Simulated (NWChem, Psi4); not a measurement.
# Timings for C3N2: PBE, MP2 and more

C3N2 (SMILES N#C[C]C#N) has 5 atoms, and is taken here as neutral and with spin multiplicity 3, which need not be its ground state. A run at the MP2/aug-cc-pVDZ level (115 basis functions) finished in 18 s in Psi4, on 1 thread of an Intel Xeon Platinum 8124M (Skylake/Cascade Lake).

Neighbour distances: C–N 1.17 Å, C–C 1.31 Å. Single points, run with Psi4 1.11. Settings: aug-cc-pVDZ (115 functions); unrestricted.

| Method | Energy (hartree) | Correlation energy (hartree) | Dipole (D) | Wall time | Hardware | Notes |
| --- | --- | --- | --- | --- | --- | --- |
| PBE | −223.44508 | – | 0.07 | 52 s | 1 thread, Intel Xeon Platinum 8124M (Skylake/Cascade Lake) | also forces |
| HF | −222.44699 | – | 0.07 | 7.8 s | 1 thread, Intel Xeon Platinum 8124M (Skylake/Cascade Lake) |  |
| M06-2X | −223.61662 | – | 0.07 | 81 s | 1 thread, AMD EPYC 9R45 (Zen 5) | also forces |
| ωB97X | −223.62939 | – | 0.07 | 54 s | 1 thread, AMD EPYC 9R45 (Zen 5) | also forces |
| DSD-PBEP86 | −223.23726 | – | – | 83 s | 1 thread, AMD EPYC 7R43 (Zen 3) | 5 frozen orbitals; density fitting for correlation |
| MP2 | −223.01905 | −0.57205 | – | 18 s | 1 thread, Intel Xeon Platinum 8124M (Skylake/Cascade Lake) | 5 frozen orbitals |

No ratio to PBE is drawn for the higher levels, since the runs differ in hardware or settings. ⟨S²⟩ of the unrestricted determinant reaches 2.67, against 2.00 for a pure spin state.

The geometry is the same as above. Single points with forces, computed with NWChem 7.3.0. Settings: unrestricted.

| Method | Basis | Energy (hartree) | Correlation energy (hartree) | Dipole (D) | Hardware | Notes |
| --- | --- | --- | --- | --- | --- | --- |
| TPSS | 3-21G (45 functions) | −222.48865 | – | 0.05 | 1 thread, AMD EPYC 9R14 (Zen 4) |  |
| HF | 3-21G (45 functions) | −221.19206 | – | 0.06 | 1 thread, AMD EPYC 9R45 (Zen 5) |  |
| B3LYP | 6-31G* (75 functions) | −223.67621 | – | 0.07 | 1 thread, AMD EPYC 9R45 (Zen 5) | Cartesian functions |
| MP2 | 6-31G* (70 functions) | −222.97399 | −0.55196 | – | 1 thread, AMD EPYC 9R14 (Zen 4) | 5 frozen orbitals |

No ratio to TPSS/3-21G is drawn for B3LYP/6-31G* or MP2/6-31G*, since the runs differ in hardware or settings. ⟨S²⟩ of the unrestricted determinant reaches 2.70, against 2.00 for a pure spin state.

The MP2/aug-cc-pVDZ run was launched with `python job.py`.

Each time is the wall time of a single run on a host shared with other jobs, which makes it rough. Results belong to these settings; their convergence is not shown here.
